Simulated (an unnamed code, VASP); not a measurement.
# Li3Ga: results and run times by method

The system is a periodic cell of composition Li3Ga. A run at the HSE06 level (4 atoms, 8×8×8 k mesh) needed 12 min in the unnamed code, on 2 threads of an Intel Xeon Platinum 8488C (Sapphire Rapids).

Cell: 4 atoms, edges of 4.497 Å, angles of 120.2°, 120.2° and 89.7°, 16.03 Å³ per atom. Single points with forces, stress, DOS, populations and fields on a grid, run with the unnamed code. Settings: plane waves to 420 eV with PAW; an 8×8×8 k mesh; no spin polarisation. Each one ran with 2 threads of an Intel Xeon Platinum 8488C (Sapphire Rapids).
- HSE06 (also bands on a path): 12 min; no gap, pressure −0.1 GPa
- PBE0: 1.8 min; no gap, pressure −0.1 GPa

No ratio is drawn from the two times, since the runs differ in settings.

Another cell: 4 atoms, space group Fm-3m, edges of 4.493 Å, angles of 60°, 16.03 Å³ per atom. Single point with fields on a grid, run with VASP 6.6.1. Settings: plane waves to 750 eV with PAW (Ga_d, Li_sv); a 6×6×6 k mesh; no spin polarisation. PBE result: no gap, pressure −0.1 GPa.

The HSE06 run was launched with `dft run input.yaml --threads 2 --pin off --max-ram 5120MiB --backend cpu --events-out ev --progress --plain --runs-dir out`.

Each time is the wall time of a single run on a shared host, where other jobs can slow it. The unnamed code was a development build of December 2026, and later builds may differ in speed. Results belong to these settings; their convergence is not shown here.
